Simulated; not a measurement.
# Timings for Si3H3F2: r²SCAN, CCSD(T) and more

Si3H3F2 (SMILES F[Si][SiH][SiH2]F) has 8 atoms, and is taken here as neutral and with spin multiplicity 2. A run at the CCSD(T)/def2-SVP level (97 basis functions) took 19 s, on 2 threads of an Intel Xeon 6975P-C (Granite Rapids). Every run below took under a minute.

Neighbour distances: Si–Si 2.35 to 2.38 Å, Si–F 1.62 to 1.63 Å, Si–H 1.49 to 1.50 Å. Single points, computed with an electronic-structure code. Settings: unrestricted. Each run used 2 threads of an Intel Xeon 6975P-C (Granite Rapids).

| Method | Basis | Energy (hartree) | Correlation energy (hartree) | Wall time | Notes |
| --- | --- | --- | --- | --- | --- |
| MP2 | def2-TZVPP (230 functions) | −1068.39627 | −0.80433 | 15 s | 17 frozen orbitals |
| CCSD(T) | def2-SVP (97 functions) | −1067.70003 | −0.68397 | 19 s | 17 frozen orbitals |

No cost ratio is given, since the runs differ in settings. ⟨S²⟩ of the unrestricted determinant reaches 1.04, against 0.75 for a pure spin state.

Another geometry was used too. Neighbour distances: Si–Si 2.24 to 2.31 Å, Si–F 1.63 to 1.66 Å, Si–H 1.47 to 1.50 Å. Single point, computed with an electronic-structure code. Settings: def2-SVP (97 functions); unrestricted; no search from other starts. r²SCAN-D4 took 2.8 s on 2 threads of an Intel Xeon 6975P-C (Granite Rapids). Result: energy −1069.38297 hartree.

The CCSD(T)/def2-SVP run was launched with `dft run input.yaml --threads 2 --pin off --max-ram 4350MiB --events-out events.jsonl --progress --plain --runs-dir runs`.

Each time is the wall time of a single run on a host shared with other jobs, which makes it rough. The times of the program are those of a development build of December 2026. Unless noted, its times include a search for a lower state from other starts. Results belong to these settings; their convergence is not shown here.
